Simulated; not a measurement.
SnH6O: results and run times by method

SnH6O has 8 atoms, and is taken here as neutral and with spin multiplicity 1. A geometry optimisation at the PBE0/def2-TZVP level (117 basis functions) took 21 s, on 4 threads of an Intel Xeon Platinum 8375C (Ice Lake). Every run below took under a minute.

Neighbour distances at the start: Sn–H 1.70 to 1.73 Å, O–H 0.96 to 0.98 Å. No bond of normal length joins SnH4 and H2O, which come within 1.86 Å. Geometry optimisation, run with an electronic-structure code. Settings: def2-TZVP (117 functions); core potential. PBE0 took 21 s on 4 threads of an Intel Xeon Platinum 8375C (Ice Lake). Result: energy −293.04542 hartree, dipole 2.48 D.

Neighbour distances at the start: Sn–H 1.71 to 1.74 Å, O–H 0.97 to 0.99 Å. No bond of normal length joins SnH4 and H2O, which come within 1.86 Å. Geometry optimisation, run with an electronic-structure code. Settings: def2-TZVP (117 functions); core potential. PBE-D4 took 9.3 s on 4 threads of an Arm Neoverse V2. Result: energy −293.03169 hartree, dipole 2.29 D.

The PBE0 run was launched with:
    dft run input.yaml --threads 4 --pin off --max-ram 5120MiB --backend cpu --events-out ev --progress --plain --runs-dir out

Each time is the wall time of a single run on a host shared with other jobs, which makes it rough. The times of the program are those of a development build of December 2026. Unless noted, its times include a search for a lower state from other starts. Results belong to these settings; their convergence is not shown here.
